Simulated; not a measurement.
# CH2BNO at 11 levels of theory: results, times and hardware

CH2BNO has 6 atoms, and is taken here as neutral and with spin multiplicity 1. A run at the CCSD(T)/def2-TZVPP level (152 basis functions) needed 15 s, on 2 threads of an Arm Neoverse V2. Every run below took under a minute.

Neighbour distances include: C–O 1.39 Å, B–O 1.43 Å, C–N 1.28 Å, B–N 1.48 Å. Single points, run with an electronic-structure code. Hardware for each run: 2 threads of an Arm Neoverse V2.

| Method | Basis | Energy (hartree) | Correlation energy (hartree) | HOMO–LUMO gap (eV) | Dipole (D) | Wall time | Notes |
| --- | --- | --- | --- | --- | --- | --- | --- |
| BLYP-D4 | def2-TZVPP (152 functions) | −194.15095 | – | 3.71 | – | 1.1 s |  |
| revPBE-D4 | def2-TZVPP (152 functions) | −194.14847 | – | 3.74 | – | 1.1 s |  |
| B97M-V | def2-TZVPP (152 functions) | −194.17195 | – | 4.46 | – | 4.7 s |  |
| r²SCAN-D4 | def2-TZVPP (152 functions) | −194.08516 | – | 4.31 | 1.14 | 2.3 s | also forces |
| HSE06-D4 | def2-TZVPP (152 functions) | −193.95897 | – | 5.50 | – | 1.4 s |  |
| PBE0-D4 | def2-TZVPP (152 functions) | −193.96883 | – | 6.30 | – | 1.1 s |  |
| ωB97X-V | def2-TZVPP (152 functions) | −194.13154 | – | 11.07 | – | 3.5 s |  |
| B2PLYP | def2-TZVPP (152 functions) | −194.04522 | – | – | – | 2.4 s | 4 frozen orbitals |
| MP2 | def2-QZVPP (288 functions) | −193.81952 | −0.71793 | – | – | 6.5 s | 4 frozen orbitals |
| RPA@PBE | def2-TZVPP (152 functions) | −194.09988 | −1.05190 | – | – | 2.0 s | 4 frozen orbitals |
| CCSD(T) | def2-TZVPP (152 functions) | −193.80527 | −0.71262 | – | – | 15 s | 4 frozen orbitals |

At the same numerical settings on the same kind of machine, B2PLYP/def2-TZVPP took about 2.2 times as long as BLYP-D4/def2-TZVPP, RPA@PBE/def2-TZVPP about 2.0 times and CCSD(T)/def2-TZVPP about 14 times. No ratio to BLYP-D4/def2-TZVPP is drawn for r²SCAN-D4/def2-TZVPP or MP2/def2-QZVPP, since the runs differ in settings.

The CCSD(T)/def2-TZVPP run was launched with `dft run in.yaml --threads 2 --pin off --events-out ev --progress --plain --max-ram 4352MiB`.

Each time is the wall time of a single run on a shared host, where other jobs can slow it. The program was a development build of December 2026, and later builds may differ in speed. Unless noted, its times include a search for a lower state from other starts. The results hold for the settings shown, and need not be converged.
